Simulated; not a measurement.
# How long does PBE0 take for C2H9AlOSi?

C2H9AlOSi has 14 atoms, and is taken here as neutral and with spin multiplicity 1. A geometry optimisation at the PBE0-D4/6-31G level (71 basis functions) needed 80 s, on 2 threads of an AMD EPYC 7R13 (Zen 3).

Neighbour distances at the start include: Al–Si 2.30 Å, Al–C 2.06 Å, C–O 1.39 Å, C–C 1.46 Å. Geometry optimisations, computed with an electronic-structure code. Settings: unrestricted.
- PBE (STO-3G, 42 functions): 3.9 min on 1 thread of an Arm Neoverse N1; energy −680.00549 hartree, dipole 2.81 D
- PBE0-D4 (6-31G, 71 functions): 80 s on 2 threads of an AMD EPYC 7R13 (Zen 3); energy −688.22007 hartree, dipole 3.70 D

No cost ratio is given, since the runs differ in hardware and settings.

The PBE0-D4/6-31G run was launched with `dft run input.yaml --threads 2 --pin off --max-ram 3072MiB --backend cpu --events-out ev --progress --plain --runs-dir out`.

Times are wall-clock times, each measured once on a host shared with other jobs, which makes it rough. The times of the program are those of a development build of December 2026. Unless noted, its times include a search for a lower state from other starts. Results belong to these settings; their convergence is not shown here.
